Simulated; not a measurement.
# How long does r²SCAN take for RhCu3?

The system is a crystal of composition RhCu3. A relaxation of cell and atoms at the r²SCAN level (4 atoms, 12×12×12 k mesh) finished in 47 s, on 1 thread of a virtual AMD Turin (Zen 5). Every run below took under a minute.

Starting cell: 4 atoms, space group Pm-3m, edges of 3.637 Å, angles of 90°, 12.03 Å³ per atom. Relaxations of cell and atoms, run with an electronic-structure code. Settings: no spin polarisation.

| Method | Basis | k mesh | Relaxed volume (Å³/atom) | Gap (eV) | Wall time | Hardware |
| --- | --- | --- | --- | --- | --- | --- |
| PBE | PAW, 420 eV | 6×6×6 | 12.60 | none | 6.5 s | 1 thread, Intel Xeon 6975P-C (Granite Rapids) |
| r²SCAN | PAW, 500 eV | 12×12×12 | 12.13 | none | 47 s | 1 thread, virtual AMD Turin (Zen 5) |

No ratio is drawn from the two times, since the runs differ in hardware and settings.

The r²SCAN run was launched with `dft run input.yaml --threads 1 --pin off --max-ram 3072MiB --backend cpu --events-out ev --progress --plain --runs-dir out`.

Times are wall-clock times, each measured once on a shared host, where other jobs can slow it. The program was a development build of December 2026, and later builds may differ in speed. The results hold for the settings shown, and need not be converged.
